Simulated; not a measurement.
# The cost of calculations on C2H5B2F

C2H5B2F (SMILES CC1BB1F) has 10 atoms, and is taken here as neutral and with spin multiplicity 1. A run at the CCSD(T)/def2-TZVPP level (225 basis functions) took 2.7 min, on 2 threads of an Arm Neoverse V1. Every run below took under five minutes.

Neighbour distances include: B–F 1.31 Å, C–C 1.51 Å, B–C 1.48 to 1.71 Å, B–B 1.51 Å. Single points, computed with an electronic-structure code. Each run used 2 threads of an Arm Neoverse V1.

| Method | Basis | Energy (hartree) | Correlation energy (hartree) | HOMO–LUMO gap (eV) | Dipole (D) | Wall time | Notes |
| --- | --- | --- | --- | --- | --- | --- | --- |
| LDA | def2-TZVPP (225 functions) | −226.88867 | – | 4.99 | – | 1.8 s |  |
| BLYP-D4 | def2-TZVPP (225 functions) | −228.76825 | – | 5.04 | – | 3.1 s |  |
| B97M-V | def2-TZVPP (225 functions) | −228.82521 | – | 5.57 | – | 13 s |  |
| r²SCAN-D4 | def2-TZVPP (225 functions) | −228.70895 | – | 5.54 | 2.13 | 7.0 s | also forces |
| CAM-B3LYP-D4 | def2-TZVPP (225 functions) | −228.72808 | – | 9.47 | – | 4.2 s |  |
| HSE06-D4 | def2-TZVPP (225 functions) | −228.55769 | – | 6.34 | – | 3.7 s |  |
| PBE0-D4 | def2-TZVPP (225 functions) | −228.57054 | – | 7.12 | – | 3.7 s |  |
| B2PLYP | def2-TZVPP (225 functions) | −228.64956 | – | – | – | 7.5 s | 5 frozen orbitals |
| MP2 | def2-QZVPP (435 functions) | −228.36672 | −0.84873 | – | – | 32 s | 5 frozen orbitals |
| RPA@PBE | def2-TZVPP (225 functions) | −228.74294 | −1.28387 | – | – | 8.5 s | 5 frozen orbitals |
| CCSD(T) | def2-TZVPP (225 functions) | −228.36251 | −0.85492 | – | – | 2.7 min | 5 frozen orbitals |

On like hardware and at like settings, B2PLYP/def2-TZVPP took about 4.3 times as long as LDA/def2-TZVPP, RPA@PBE/def2-TZVPP about 4.9 times and CCSD(T)/def2-TZVPP about 91 times. No ratio to LDA/def2-TZVPP is drawn for r²SCAN-D4/def2-TZVPP or MP2/def2-QZVPP, since the runs differ in settings.

The CCSD(T)/def2-TZVPP run was launched with `dft run in.yaml --threads 2 --pin off --events-out ev --progress --plain --max-ram 4352MiB`.

Times are wall-clock times, each measured once on a shared host, where other jobs can slow it. The times of the program are those of a development build of December 2026. Unless noted, its times include a search for a lower state from other starts. Results belong to these settings; their convergence is not shown here.
